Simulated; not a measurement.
# The cost of calculations on BSi2HS

BSi2HS (SMILES [Si]=[Si]1BS1) has 5 atoms, and is taken here as neutral and with spin multiplicity 1. A run at the r²SCAN-D4/def2-SVP level (73 basis functions) needed 1.1 s, on 1 thread of an Intel Xeon 6975P-C (Granite Rapids). Every run below took under ten seconds.

Neighbour distances include: Si–S 2.41 Å, Si–Si 2.18 Å, B–S 1.74 Å, B–Si 1.91 Å. Single points, computed with an electronic-structure code. Each one ran with 1 thread of an Intel Xeon 6975P-C (Granite Rapids).
- r²SCAN-D4 (def2-SVP, 73 functions; no search from other starts): 1.1 s; energy −1002.12969 hartree
- HF (STO-3G, 33 functions): 0.20 s; energy −989.16435 hartree

No ratio is drawn from the two times, since the runs differ in settings.

The r²SCAN-D4/def2-SVP run was launched with `dft run input.yaml --threads 1 --pin off --max-ram 2610MiB --events-out events.jsonl --progress --plain --runs-dir runs`.

Each time is the wall time of a single run on a shared host, where other jobs can slow it. The program was a development build of December 2026, and later builds may differ in speed. Unless noted, its times include a search for a lower state from other starts. The results hold for the settings shown, and need not be converged.
